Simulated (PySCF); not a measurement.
# What PBE0 and B3LYP cost for C5H8OS

C5H8OS (SMILES C=CC1CS(=O)C1) has 15 atoms, and is taken here as neutral and with spin multiplicity 1. A TDDFT calculation at the B3LYP/def2-SVPD level (214 basis functions) needed 38 s in PySCF, on 1 thread of an Intel Xeon Platinum 8375C (Ice Lake). Every run below took under a minute.

Neighbour distances: S–O 1.46 Å, C–S 1.80 to 1.86 Å, C–C 1.33 to 1.54 Å, C–H 1.07 to 1.13 Å. TDDFT calculation with polarisability, computed with PySCF 2.14.0 (with in-house routines). Settings: def2-SVPD (214 functions); density fitting. B3LYP (5 singlets and 2 triplets) took 38 s on 1 thread of an Intel Xeon Platinum 8375C (Ice Lake). Result: lowest singlet excitation 4.90 eV, HOMO–LUMO gap 5.78 eV.

The geometry is the same as above. NMR calculation with field gradients, run with PySCF 2.14.0 (with in-house routines). Settings: pcSseg-1 (166 functions); density fitting. PBE0 took 29 s on 1 thread of an Intel Xeon Platinum 8375C (Ice Lake). Result: mean C shielding 97.0 ppm, mean H shielding 27.04 ppm, HOMO–LUMO gap 6.22 eV.

Each time is the wall time of a single run on a host shared with other jobs, which makes it rough. Results belong to these settings; their convergence is not shown here.
